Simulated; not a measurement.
The cost of calculations on EuAg2

The system is a periodic cell of composition EuAg2. A run at the r²SCAN level (24 atoms, 3×3×3 k mesh) took 3.1 min, on 8 threads of an Intel Xeon Platinum 8488C (Sapphire Rapids). Every run below took under five minutes.

Cell: 24 atoms, space group Imma, edges of 8.887, 8.887 and 9.592 Å, angles of 105.6°, 105.6° and 114.8°, 24.83 Å³ per atom. Single point with forces, stress and populations, computed with an electronic-structure code. Settings: plane waves to 420 eV with PAW; a 3×3×3 k mesh; spin-polarised. PBE took 1.8 min on 8 threads of an Arm Neoverse V1. Result: no gap, pressure 0.0 GPa, largest force 0.018 eV/Å, net moment 57.31 μB.

Another cell: 24 atoms, space group Imma, edges of 8.835, 8.835 and 9.490 Å, angles of 105.6°, 105.6° and 114.9°, 24.23 Å³ per atom. Single point with forces, stress, populations and fields on a grid, run with an electronic-structure code. Settings: plane waves to 500 eV with PAW; a 3×3×3 k mesh; spin-polarised. r²SCAN took 3.1 min on 8 threads of an Intel Xeon Platinum 8488C (Sapphire Rapids). Result: no gap, pressure 0.0 GPa, largest force 0.023 eV/Å, net moment 57.58 μB.

The r²SCAN run was launched with:
    dft run input.yaml --threads 8 --pin off --max-ram 14336MiB --backend cpu --events-out ev --progress --plain --runs-dir out

Times are wall-clock times, each measured once on a host shared with other jobs, which makes it rough. The program was a development build of December 2026, and later builds may differ in speed. Some runs may not have reached the lowest state. Results belong to these settings; their convergence is not shown here.
